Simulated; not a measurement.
# Timings for CH6AlNO: LDA, CCSD(T) and more

CH6AlNO has 10 atoms, and is taken here as neutral and with spin multiplicity 1. A run at the CCSD(T)/def2-TZVPP level (219 basis functions) needed 88 s, on 2 threads of an Arm Neoverse V2. Every run below took under five minutes.

Neighbour distances include: Al–O 1.78 Å, Al–N 2.06 Å, Al–C 2.41 Å, C–O 1.37 Å. Single points, run with an electronic-structure code. Each one ran with 2 threads of an Arm Neoverse V2.

| Method | Basis | Energy (hartree) | Correlation energy (hartree) | HOMO–LUMO gap (eV) | Dipole (D) | Wall time | Notes |
| --- | --- | --- | --- | --- | --- | --- | --- |
| LDA | def2-TZVPP (219 functions) | −411.81193 | – | 4.71 | – | 1.4 s |  |
| BLYP-D4 | def2-TZVPP (219 functions) | −414.20560 | – | 4.75 | – | 2.4 s |  |
| B97M-V | def2-TZVPP (219 functions) | −414.16142 | – | 5.44 | – | 11 s |  |
| r²SCAN-D4 | def2-TZVPP (219 functions) | −414.12761 | – | 5.71 | 4.78 | 6.0 s | also forces |
| BHLYP-D4 | def2-TZVPP (219 functions) | −414.16152 | – | 9.02 | – | 3.1 s |  |
| HSE06-D4 | def2-TZVPP (219 functions) | −413.92642 | – | 6.26 | – | 3.2 s |  |
| PBE0-D4 | def2-TZVPP (219 functions) | −413.94181 | – | 7.02 | – | 3.2 s |  |
| B2PLYP | def2-TZVPP (219 functions) | −413.99929 | – | – | – | 6.0 s | 8 frozen orbitals |
| MP2 | def2-QZVPP (421 functions) | −413.49769 | −0.76101 | – | – | 23 s | 8 frozen orbitals |
| RPA@PBE | def2-TZVPP (219 functions) | −413.83974 | −1.16737 | – | – | 6.0 s | 8 frozen orbitals |
| CCSD(T) | def2-TZVPP (219 functions) | −413.48996 | −0.76899 | – | – | 88 s | 8 frozen orbitals |

With matching settings and hardware, B2PLYP/def2-TZVPP took about 4.5 times as long as LDA/def2-TZVPP, RPA@PBE/def2-TZVPP about 4.5 times and CCSD(T)/def2-TZVPP about 65 times. No ratio to LDA/def2-TZVPP is drawn for r²SCAN-D4/def2-TZVPP or MP2/def2-QZVPP, since the runs differ in settings.

The CCSD(T)/def2-TZVPP run was launched with `dft run in.yaml --threads 2 --pin off --events-out ev --progress --plain --max-ram 4352MiB`.

Times are wall-clock times, each measured once on a shared host, where other jobs can slow it. The program was a development build of December 2026, and later builds may differ in speed. Unless noted, its times include a search for a lower state from other starts. The results hold for the settings shown, and need not be converged.
